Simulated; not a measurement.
In5Ga3As8: results and run times by method

The system is a periodic cell of composition In5Ga3As8. A run at the HSE06 level (64 atoms, 1×1×1 shifted k mesh) needed 46 s, on one NVIDIA GB200 GPU and 8 threads of an Arm Neoverse V2. Every run below took under a minute.

Cell: 64 atoms, space group P1, edges of 11.853 Å, angles of 90°, 26.02 Å³ per atom. Single point with forces, populations and analysis of states, run with an electronic-structure code. Settings: plane waves to 420 eV with PAW; a 1×1×1 shifted k mesh; no spin polarisation; symmetry off. HSE06 took 46 s on one NVIDIA GB200 GPU and 8 threads of an Arm Neoverse V2. Result: largest force 0.052 eV/Å.

At one k point in this cell, the results of HSE06 may be off.

Starting cell: 64 atoms, space group P1, edges of 11.850 Å, angles of 90°, 26.00 Å³ per atom. Relaxation of the atoms and part of the cell, computed with an electronic-structure code. Further output: populations. Settings: plane waves to 420 eV with PAW; a 1×1×1 shifted k mesh; no spin polarisation; symmetry off. PBEsol took 7.0 s on one NVIDIA GB200 GPU and 8 threads of an Arm Neoverse V2. Result: relaxed volume 26.02 Å³/atom, gap 1.02 eV.

The HSE06 run was launched with:
    dft run in.yaml --threads 8 --pin off --max-ram 118750MiB --runs-dir r --events-out ev --progress --plain --backend cuda --devices 0, --max-vram 170GiB

Times are wall-clock times, each measured once on a shared host, where other jobs can slow it. Other jobs may have used the GPU too. The times of the program are those of a development build of December 2026. Gaps are read on the k mesh, which can miss the band edges. The results hold for the settings shown, and need not be converged.
